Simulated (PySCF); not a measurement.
# The cost of calculations on C7H11F

C7H11F (SMILES C=CC(F)C=CCC) has 19 atoms, and is taken here as neutral and with spin multiplicity 1. An NMR calculation at the PBE0/pcSseg-1 level (191 basis functions) finished in 40 s in PySCF, on 1 thread of an Intel Xeon Platinum 8375C (Ice Lake). Every run below took under a minute.

Neighbour distances: C–F 1.38 Å, C–C 1.32 to 1.53 Å, C–H 1.08 to 1.10 Å. NMR calculations with field gradients, run with PySCF 2.14.0 (with in-house routines). Settings: density fitting. Each one ran with 1 thread of an Intel Xeon Platinum 8375C (Ice Lake).

| Method | Basis | Mean C shielding (ppm) | Mean H shielding (ppm) | HOMO–LUMO gap (eV) | Wall time |
| --- | --- | --- | --- | --- | --- |
| KT2 | cc-pVDZ (167 functions) | 108.6 | 28.00 | 5.08 | 50 s |
| PBE0 | pcSseg-1 (191 functions) | 88.1 | 27.92 | 7.18 | 40 s |

No ratio is drawn from the two times, since the runs differ in settings.

Each time is the wall time of a single run on a shared host, where other jobs can slow it. The results hold for the settings shown, and need not be converged.
